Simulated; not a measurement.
# Timings for CH5SSn: HF and r²SCAN

CH5SSn (SMILES [CH2-][S][SnH2-].[H+]) has 8 atoms, and is taken here with a charge of −1 and with spin multiplicity 1. A run at the r²SCAN-D4/def2-SVPD level (119 basis functions) took 2.2 s, on 2 threads of an Arm Neoverse V1. Every run below took under ten seconds.

Neighbour distances: Sn–S 2.62 Å, C–S 1.63 Å, Sn–H 1.85 to 1.88 Å, C–H 1.08 Å. No bond of normal length joins CH4SSn and H, which come within 1.90 Å. Single points, run with an electronic-structure code. Each one ran with 2 threads of an Arm Neoverse V1.

| Method | Basis | Energy (hartree) | Wall time | Notes |
| --- | --- | --- | --- | --- |
| r²SCAN-D4 | def2-SVPD (119 functions) | −653.42165 | 2.2 s | no search from other starts; core potential |
| HF | STO-3G (46 functions) | −6396.40462 | 0.34 s |  |

No ratio is drawn from the two times, since the runs differ in settings.

The r²SCAN-D4/def2-SVPD run was launched with `dft run input.yaml --threads 2 --pin off --max-ram 4350MiB --events-out events.jsonl --progress --plain --runs-dir runs`.

Each time is the wall time of a single run on a shared host, where other jobs can slow it. The times of the program are those of a development build of December 2026. Unless noted, its times include a search for a lower state from other starts. Results belong to these settings; their convergence is not shown here.
